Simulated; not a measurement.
# What HF and B3LYP cost for BSiH5Cl2

BSiH5Cl2 has 9 atoms, and is taken here as neutral and with spin multiplicity 1. A geometry optimisation at the B3LYP-D4/def2-SVP level (93 basis functions) needed 27 s, on 2 threads of an AMD EPYC 7R43 (Zen 3). Every run below took under a minute.

Neighbour distances at the start: B–Cl 1.76 Å, B–Si 1.97 Å, Si–H 1.49 to 1.50 Å, H–H 0.70 Å. No bond of normal length joins BSiH3Cl2 and H2, which come within 2.46 Å. Geometry optimisation, run with an electronic-structure code. Settings: def2-SVP (93 functions). B3LYP-D4 took 27 s on 2 threads of an AMD EPYC 7R43 (Zen 3). Result: energy −1237.45058 hartree, dipole 0.20 D.

Neighbour distances at the start: B–Cl 1.76 Å, B–Si 1.98 Å, Si–H 1.48 to 1.49 Å, H–H 0.71 Å. No bond of normal length joins BSiH3Cl2 and H2, which come within 2.40 Å. Geometry optimisation, run with an electronic-structure code. Settings: def2-SVP (93 functions). HF took 54 s on 1 thread of an Arm Neoverse V1. Result: energy −1235.16134 hartree, dipole 0.69 D.

The B3LYP-D4 run was launched with `dft run input.yaml --threads 2 --pin off --max-ram 3072MiB --backend cpu --events-out ev --progress --plain --runs-dir out`.

Each time is the wall time of a single run on a shared host, where other jobs can slow it. The times of the program are those of a development build of December 2026. Unless noted, its times include a search for a lower state from other starts. Results belong to these settings; their convergence is not shown here.
